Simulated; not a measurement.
C2H6BeO: results and run times by method

C2H6BeO has 10 atoms, and is taken here as neutral and with spin multiplicity 1. A run at the r²SCAN-D4/def2-SVP level (81 basis functions) needed 2.1 s, on 1 thread of an Arm Neoverse V1.

Neighbour distances include: C–C 1.32 Å, Be–O 1.38 Å, O–H 0.94 Å, C–H 1.08 Å. No bond of normal length joins C2H4 and BeH2O, which come within 2.91 Å. Single points, run with an electronic-structure code. Each run used 1 thread of an Arm Neoverse V1.

Method     Basis                    Energy (hartree)  Wall time  Notes
r²SCAN-D4  def2-SVP (81 functions)  −169.55784        2.1 s      no search from other starts
HF         STO-3G (26 functions)    −166.56586        0.22 s

No ratio is drawn from the two times, since the runs differ in settings.

The r²SCAN-D4/def2-SVP run was launched with:
    dft run input.yaml --threads 1 --pin off --max-ram 2610MiB --events-out events.jsonl --progress --plain --runs-dir runs

Times are wall-clock times, each measured once on a host shared with other jobs, which makes it rough. The program was a development build of December 2026, and later builds may differ in speed. Unless noted, its times include a search for a lower state from other starts. Results belong to these settings; their convergence is not shown here.
